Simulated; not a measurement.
# C5H10S: results and run times by method

C5H10S (SMILES C=CCSCC) has 16 atoms, and is taken here as neutral and with spin multiplicity 1. A run at the CCSD(T)/def2-TZVPP level (337 basis functions) finished in 7.5 s, on one NVIDIA H100 GPU and 2 threads of an AMD EPYC 7R13 (Zen 3). Every run below took under ten seconds.

Neighbour distances: C–S 1.80 to 1.82 Å, C–C 1.33 to 1.52 Å, C–H 1.08 to 1.09 Å. Single points, computed with an electronic-structure code. Each one ran with one NVIDIA H100 GPU and 2 threads of an AMD EPYC 7R13 (Zen 3).

| Method | Basis | Energy (hartree) | Correlation energy (hartree) | HOMO–LUMO gap (eV) | Dipole (D) | Wall time | Notes |
| --- | --- | --- | --- | --- | --- | --- | --- |
| BLYP-D4 | def2-TZVPP (337 functions) | −594.71972 | – | 4.12 | – | 3.5 s |  |
| revPBE-D4 | def2-TZVPP (337 functions) | −594.71530 | – | 4.16 | – | 2.6 s |  |
| B97M-V | def2-TZVPP (337 functions) | −594.71283 | – | 4.75 | – | 3.3 s |  |
| r²SCAN-D4 | def2-TZVPP (337 functions) | −594.65741 | – | 4.56 | 1.38 | 3.7 s | also forces |
| CAM-B3LYP-D4 | def2-TZVPP (337 functions) | −594.70965 | – | 8.81 | – | 3.0 s |  |
| HSE06-D4 | def2-TZVPP (337 functions) | −594.41331 | – | 5.55 | – | 2.6 s |  |
| PBE0-D4 | def2-TZVPP (337 functions) | −594.43389 | – | 6.33 | – | 2.1 s |  |
| PBE-QIDH | def2-TZVPP (337 functions) | −594.30939 | – | – | – | 3.2 s | 10 frozen orbitals |
| MP2 | def2-QZVPP (655 functions) | −593.87412 | −1.10000 | – | – | 6.0 s | 10 frozen orbitals |
| RPA@PBE | def2-TZVPP (337 functions) | −594.42211 | −1.72976 | – | – | 3.3 s | 10 frozen orbitals |
| CCSD(T) | def2-TZVPP (337 functions) | −593.89633 | −1.14264 | – | – | 7.5 s | 10 frozen orbitals |

No ratio to BLYP-D4/def2-TZVPP is drawn for the higher levels, because of different settings or a GPU on a shared host.

The CCSD(T)/def2-TZVPP run was launched with `dft run in.yaml --threads 2 --pin off --events-out ev --progress --plain --max-ram 22528MiB --backend cuda --devices 0, --max-vram 18GiB`.

Times are wall-clock times, each measured once on a host shared with other jobs, which makes it rough. Other jobs may have used the GPU too. The times of the program are those of a development build of December 2026. Unless noted, its times include a search for a lower state from other starts. Results belong to these settings; their convergence is not shown here.
